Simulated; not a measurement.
# GeH2BrF3 at 2 levels of theory: results, times and hardware

GeH2BrF3 has 7 atoms, and is taken here as neutral and with spin multiplicity 1. A geometry optimisation at the B3LYP/def2-SVP level (116 basis functions) needed 81 s, on 2 threads of an Intel Xeon Platinum 8488C (Sapphire Rapids).

Neighbour distances at the start: Ge–Br 2.36 Å, Ge–F 1.71 to 1.72 Å, H–H 0.70 Å. No bond of normal length joins GeBrF3 and H2, which come within 2.71 Å. Geometry optimisation, run with an electronic-structure code. Settings: def2-SVP (116 functions). B3LYP took 81 s on 2 threads of an Intel Xeon Platinum 8488C (Sapphire Rapids). Result: energy −4951.26636 hartree, dipole 1.79 D.

Neighbour distances at the start: Ge–Br 2.35 Å, Ge–F 1.68 to 1.69 Å, H–H 0.71 Å. No bond of normal length joins GeBrF3 and H2, which come within 2.10 Å. Geometry optimisation, computed with an electronic-structure code. Settings: def2-SVP (116 functions). HF took 35 s on 2 threads of an Intel Xeon 6975P-C (Granite Rapids). Result: energy −4946.56008 hartree, dipole 1.87 D.

The B3LYP run was launched with `dft run input.yaml --threads 2 --pin off --max-ram 3072MiB --backend cpu --events-out ev --progress --plain --runs-dir out`.

Each time is the wall time of a single run on a host shared with other jobs, which makes it rough. The program was a development build of December 2026, and later builds may differ in speed. Unless noted, its times include a search for a lower state from other starts. The results hold for the settings shown, and need not be converged.
